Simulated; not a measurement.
# SiH2OI: results and run times by method

SiH2OI (SMILES [O-][SiH2]I) has 5 atoms, and is taken here with a charge of −1 and with spin multiplicity 1. A run at the CCSD(T)/def2-TZVPPD level (181 basis functions) took 35 s, on 2 threads of an Arm Neoverse V2. Every run below took under a minute.

Neighbour distances: Si–I 2.62 Å, Si–O 1.54 Å, Si–H 1.51 Å. Single points, computed with an electronic-structure code. Settings: def2-TZVPPD (181 functions); core potential. Each run used 2 threads of an Arm Neoverse V2.

| Method | Energy (hartree) | Correlation energy (hartree) | HOMO–LUMO gap (eV) | Wall time | Notes |
| --- | --- | --- | --- | --- | --- |
| PBE-D4 | −663.57096 | – | – | 2.2 s |  |
| r²SCAN-D4 | −663.86329 | – | – | 4.5 s |  |
| B3LYP-D4 | −663.93599 | – | – | 3.8 s |  |
| PBE0-D4 | −663.61939 | – | 5.55 | 3.8 s |  |
| ωB97M-V | −663.74613 | – | – | 14 s |  |
| CCSD(T) | −662.66614 | −0.88729 | – | 35 s | 10 frozen orbitals |

With matching settings and hardware, r²SCAN-D4 took about 2.0 times as long as PBE-D4, ωB97M-V about 6.1 times and CCSD(T) about 16 times.

The CCSD(T) run was launched with `dft run in.yaml --threads 2 --pin off --events-out ev --progress --plain --max-ram 4352MiB`.

Each time is the wall time of a single run on a shared host, where other jobs can slow it. The times of the program are those of a development build of December 2026. Unless noted, its times include a search for a lower state from other starts. The results hold for the settings shown, and need not be converged.
